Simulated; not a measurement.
# CuAlBr4 at 2 levels of theory: results, times and hardware

The system is a crystal of composition CuAlBr4. A relaxation of cell and atoms at the r²SCAN+rVV10 level (6 atoms, 6×6×6 k mesh) finished in 7.7 min, on 2 threads of an AMD EPYC (Zen 3). Every run below took under ten minutes.

Starting cell: 6 atoms, space group I222, edges of 6.823 Å, angles of 129.7°, 128.4° and 74.9°, 31.08 Å³ per atom. Relaxation of cell and atoms, computed with an electronic-structure code. Settings: plane waves to 500 eV with PAW; a 6×6×6 k mesh; no spin polarisation. r²SCAN+rVV10 took 7.7 min on 2 threads of an AMD EPYC (Zen 3). Result: relaxed volume 28.77 Å³/atom, gap 3.01 eV.

Starting cell: 6 atoms, space group P1, edges of 6.846, 6.846 and 6.905 Å, angles of 130°, 128.6° and 74.5°, 31.45 Å³ per atom. Relaxation of cell and atoms, computed with an electronic-structure code. Further output: fields on a grid. Settings: plane waves to 420 eV with PAW; a 4×4×4 k mesh; no spin polarisation. PBEsol took 2.1 min on 2 threads of an AMD EPYC (Zen 3). Result: relaxed volume 31.33 Å³/atom, gap 2.60 eV.

The r²SCAN+rVV10 run was launched with `dft run input.yaml --threads 2 --pin off --max-ram 2211MiB --backend cpu --events-out ev --progress --plain --runs-dir out`.

Each time is the wall time of a single run on a host shared with other jobs, which makes it rough. The times of the program are those of a development build of December 2026. Gaps are read on the k mesh, which can miss the band edges. Results belong to these settings; their convergence is not shown here.
